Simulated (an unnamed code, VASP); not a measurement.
# Zn2TeS: results and run times by method

The system is a crystal of composition Zn2TeS. A run at the HSE06 level (4 atoms, 4×4×4 k mesh) needed 56 s in the unnamed code, on 4 threads of an Arm Neoverse V1.

Cell: 4 atoms, space group P-4m2, edges of 4.082, 4.082 and 5.724 Å, angles of 90°, 23.85 Å³ per atom. Single points with forces, stress and bands on a path, computed with the unnamed code. Settings: no spin polarisation.
- PBE (plane waves to 420 eV with PAW; 6×6×4 mesh): 5.4 s on 2 threads of an Arm Neoverse V1; gap 0.97 eV, pressure 1.8 GPa, largest force 0.015 eV/Å
- r²SCAN (plane waves to 500 eV with PAW; 6×6×4 mesh): 12 s on 2 threads of an Arm Neoverse V1; gap 1.42 eV, pressure 0.0 GPa, largest force 0.003 eV/Å
- HSE06 (plane waves to 420 eV with PAW; 4×4×4 mesh; also fields on a grid): 56 s on 4 threads of an Arm Neoverse V1; gap 1.92 eV, pressure 1.1 GPa, largest force 0.001 eV/Å

No ratio to PBE is drawn for r²SCAN or HSE06, since the runs differ in hardware or settings.

The cell is the same as above. Single points with forces and stress, run with VASP 6.6.1. Settings: plane waves to 520 eV with PAW (S, Te, Zn); no spin polarisation. Hardware for each run: 1 MPI rank on an Intel Xeon 6975P-C (Granite Rapids).
- PBE (4×4×4 mesh): gap 0.96 eV, pressure 2.0 GPa, largest force 0.009 eV/Å
- r²SCAN (6×6×4 mesh): gap 1.41 eV, pressure 0.1 GPa, largest force 0.006 eV/Å
- HSE06 (4×4×2 mesh): gap 1.89 eV, pressure 1.0 GPa, largest force 0.023 eV/Å

The HSE06 (unnamed code) run was launched with `dft run input.yaml --threads 4 --pin off --max-ram 3686MiB --backend cpu --events-out ev --progress --plain --runs-dir out`.

Each time is the wall time of a single run on a host shared with other jobs, which makes it rough. The times of the unnamed code are those of a development build of December 2026. Gaps are read on the k mesh, which can miss the band edges. The results hold for the settings shown, and need not be converged.
